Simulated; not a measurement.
# Timings for Cu2Sb: PBE, HSE06 and more

The system is a crystal of composition Cu2Sb. A run at the HSE06 level (6 atoms, 4×4×2 k mesh) needed 39 s, on 4 threads of an Arm Neoverse V1. Every run below took under five minutes.

Cell: 6 atoms, space group P4/nmm, edges of 4.010, 4.010 and 6.027 Å, angles of 90°, 16.16 Å³ per atom. Single points with forces and stress, computed with an electronic-structure code. Settings: no spin polarisation.
- PBE (plane waves to 420 eV with PAW; 6×6×4 mesh; also bands on a path and fields on a grid): 3.9 s on 4 threads of an Intel Xeon Platinum 8488C (Sapphire Rapids); no gap, pressure 3.5 GPa, largest force 0.272 eV/Å
- r²SCAN (plane waves to 500 eV with PAW; 6×6×4 mesh; also bands on a path and fields on a grid): 5.1 s on 4 threads of an Intel Xeon Platinum 8488C (Sapphire Rapids); no gap, pressure 0.0 GPa, largest force 0.005 eV/Å
- HSE06 (plane waves to 420 eV with PAW; 4×4×2 mesh): 39 s on 4 threads of an Arm Neoverse V1; no gap, pressure 2.1 GPa, largest force 0.276 eV/Å

No ratio to PBE is drawn for r²SCAN or HSE06, since the runs differ in hardware or settings.

Starting cell: 6 atoms, space group P4/nmm, edges of 4.001, 4.001 and 6.104 Å, angles of 90°, 16.28 Å³ per atom. Relaxations of cell and atoms, computed with an electronic-structure code. Settings: an 8×8×5 k mesh; no spin polarisation. Each run used 2 threads of an Arm Neoverse V1.
- PBE (plane waves to 420 eV with PAW (an earlier set)): 62 s; relaxed volume 16.68 Å³/atom, no gap
- r²SCAN (plane waves to 500 eV with PAW (an earlier set)): 1.9 min; relaxed volume 16.19 Å³/atom, no gap

No cost ratio is given, since the runs differ in settings.

The HSE06 run was launched with `dft run input.yaml --threads 4 --pin off --max-ram 4608MiB --backend cpu --events-out ev --progress --plain --runs-dir out`.

Times are wall-clock times, each measured once on a host shared with other jobs, which makes it rough. The times of the program are those of a development build of December 2026. The 4×4×2 mesh is coarse, and a denser one would cost more. Results belong to these settings; their convergence is not shown here.
